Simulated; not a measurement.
# What HF and r²SCAN cost for C2H5KSi

C2H5KSi has 9 atoms, and is taken here as neutral and with spin multiplicity 1. A run at the r²SCAN-D4/def2-SVP level (95 basis functions) needed 3.6 s, on 2 threads of an Arm Neoverse V1. Every run below took under ten seconds.

Neighbour distances include: K–Si 3.17 Å, K–C 3.01 to 3.13 Å, Si–C 1.88 Å, C–C 1.33 Å. Single points, computed with an electronic-structure code. Hardware for each run: 2 threads of an Arm Neoverse V1.
- r²SCAN-D4 (def2-SVP, 95 functions; no search from other starts): 3.6 s; energy −968.11929 hartree
- HF (STO-3G, 37 functions): 0.16 s; energy −956.19550 hartree

No cost ratio is given, since the runs differ in settings.

The r²SCAN-D4/def2-SVP run was launched with `dft run input.yaml --threads 2 --pin off --max-ram 4350MiB --events-out events.jsonl --progress --plain --runs-dir runs`.

Each time is the wall time of a single run on a host shared with other jobs, which makes it rough. The program was a development build of December 2026, and later builds may differ in speed. Unless noted, its times include a search for a lower state from other starts. The results hold for the settings shown, and need not be converged.
